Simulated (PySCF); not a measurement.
# How long does PBE0 take for C4H8FN2PSi?

C4H8FN2PSi (SMILES C[SiH](C)n1cpc(F)n1) has 17 atoms, and is taken here as neutral and with spin multiplicity 1. An NMR calculation at the PBE0/pcSseg-1 level (207 basis functions) finished in 34 s in PySCF, on 1 thread of an Arm Neoverse V2.

Neighbour distances include: Si–N 1.81 Å, C–P 1.73 to 1.78 Å, Si–C 1.86 Å, C–F 1.32 Å. NMR calculations, run with PySCF 2.14.0 (with in-house routines). Settings: pcSseg-1 (207 functions); density fitting. Each one ran with 1 thread of an Arm Neoverse V2.

| Method | Mean C shielding (ppm) | Mean H shielding (ppm) | HOMO–LUMO gap (eV) | Wall time | Notes |
| --- | --- | --- | --- | --- | --- |
| B97-2 | 92.8 | 29.28 | 5.94 | 33 s |  |
| PBE0 | 91.4 | 29.04 | 6.29 | 34 s | continuum solvent, dichloromethane |

No cost ratio is given, since the runs differ in settings.

Each time is the wall time of a single run on a host shared with other jobs, which makes it rough. The results hold for the settings shown, and need not be converged.
